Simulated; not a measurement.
# C6H5O: results and run times by method

C6H5O (SMILES [O]c1ccccc1) has 12 atoms, and is taken here as neutral and with spin multiplicity 4, which need not be its ground state. A run at the B2PLYP/aug-cc-pVTZ level (437 basis functions) finished in 17 s, on one NVIDIA H100 GPU and 2 threads of an AMD EPYC 7R13 (Zen 3). Every run below took under a minute.

Neighbour distances: C–O 1.25 Å, C–C 1.37 to 1.44 Å, C–H 1.08 Å. Single points, run with an electronic-structure code. Settings: unrestricted.

| Method | Basis | Energy (hartree) | Dipole (D) | Wall time | Hardware | Notes |
| --- | --- | --- | --- | --- | --- | --- |
| RPBE-D3(BJ) | def2-mTZVP (153 functions) | −306.84049 | 2.57 | 36 s | 2 threads, AMD EPYC 7R13 (Zen 3) | also forces |
| B2PLYP | aug-cc-pVTZ (437 functions) | −306.51945 | – | 17 s | 1 × NVIDIA H100 + 2 threads, AMD EPYC 7R13 (Zen 3) | 7 frozen orbitals; density fitting |

No cost ratio is given, since the runs differ in hardware and settings.

The B2PLYP/aug-cc-pVTZ run was launched with `dft run in.yaml --threads 2 --pin off --events-out ev --progress --plain --max-ram 32768MiB --backend cuda --devices 0, --max-vram 18GiB`.

Times are wall-clock times, each measured once on a shared host, where other jobs can slow it. Other jobs may have used the GPU too. The times of the program are those of a development build of December 2026. Unless noted, its times include a search for a lower state from other starts. The results hold for the settings shown, and need not be converged.
